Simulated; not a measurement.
# How long does PBE0 take for Mg5?

Mg5 has 5 atoms, and is taken here with a charge of −2 and with spin multiplicity 1. A run at the PBE0/aug-cc-pVDZ level (135 basis functions) took 11 s, on 4 threads of an Arm Neoverse V2. Every run below took under a minute.

Neighbour distances: Mg–Mg 3.15 to 3.41 Å. Single point, run with an electronic-structure code. Settings: 6-31++G** (110 functions). BHLYP took 19 s on 4 threads of an Arm Neoverse V2. Result: energy −1000.25317 hartree.

Another geometry was used too. No bond of normal length joins its 5 pieces, which come within 3.53 Å. The geometry need not be a minimum. Single point with forces, run with an electronic-structure code. Settings: aug-cc-pVDZ (135 functions); no search from other starts. PBE0 took 11 s on 4 threads of an Arm Neoverse V2. Result: energy −999.81483 hartree.

The PBE0/aug-cc-pVDZ run was launched with `dft run in.yaml --threads 4 --pin off --events-out ev --progress --plain --max-ram 3916MiB`.

Each time is the wall time of a single run on a host shared with other jobs, which makes it rough. The times of the program are those of a development build of December 2026. Unless noted, its times include a search for a lower state from other starts. Results belong to these settings; their convergence is not shown here.
